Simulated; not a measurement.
# P4S3 at 2 levels of theory: results, times and hardware

P4S3 has 7 atoms, and is taken here with a charge of −1 and with spin multiplicity 2. A run at the r²SCAN50-D3(BJ)-ATM/6-31++G** level (154 basis functions) finished in 37 s, on 2 threads of an AMD EPYC 7R13 (Zen 3). Every run below took under a minute.

Neighbour distances: P–S 2.09 to 2.10 Å, P–P 2.23 Å. Single points, computed with an electronic-structure code. Each one ran with 2 threads of an AMD EPYC 7R13 (Zen 3).
- revPBE (cc-pVDZ, 126 functions; restricted open-shell): 15 s; energy −2559.68593 hartree
- r²SCAN50-D3(BJ)-ATM (6-31++G**, 154 functions; unrestricted; also forces): 37 s; energy −2559.79403 hartree

No ratio is drawn from the two times, since the runs differ in settings.

The r²SCAN50-D3(BJ)-ATM/6-31++G** run was launched with `dft run in.yaml --threads 2 --pin off --events-out ev --progress --plain --max-ram 22528MiB --backend cpu`.

Times are wall-clock times, each measured once on a shared host, where other jobs can slow it. The times of the program are those of a development build of December 2026. Unless noted, its times include a search for a lower state from other starts. The results hold for the settings shown, and need not be converged.
